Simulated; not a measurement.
# Timings for C2H4Zn: HF and r²SCAN

C2H4Zn has 7 atoms, and is taken here with a charge of +1 and with spin multiplicity 2. A run at the r²SCAN-D4/def2-SVP level (79 basis functions) took 4.2 s, on 1 thread of an Arm Neoverse V1.

Neighbour distances: Zn–C 2.33 Å, C–C 1.22 Å, C–H 1.06 to 1.07 Å. No bond of normal length joins C2H2Zn, H and H, which come within 0.87 Å. Single points, computed with an electronic-structure code. Settings: unrestricted. Each run used 1 thread of an Arm Neoverse V1.

| Method | Basis | Energy (hartree) | Wall time | Notes |
| --- | --- | --- | --- | --- |
| r²SCAN-D4 | def2-SVP (79 functions) | −1857.20864 | 4.2 s | no search from other starts |
| HF | STO-3G (32 functions) | −1834.21355 | 4.5 s |  |

No ratio is drawn from the two times, since the runs differ in settings. ⟨S²⟩ of the unrestricted determinant reaches 1.87, against 0.75 for a pure spin state.

The r²SCAN-D4/def2-SVP run was launched with `dft run input.yaml --threads 1 --pin off --max-ram 2610MiB --events-out events.jsonl --progress --plain --runs-dir runs`.

Times are wall-clock times, each measured once on a shared host, where other jobs can slow it. The times of the program are those of a development build of December 2026. Unless noted, its times include a search for a lower state from other starts. The results hold for the settings shown, and need not be converged.
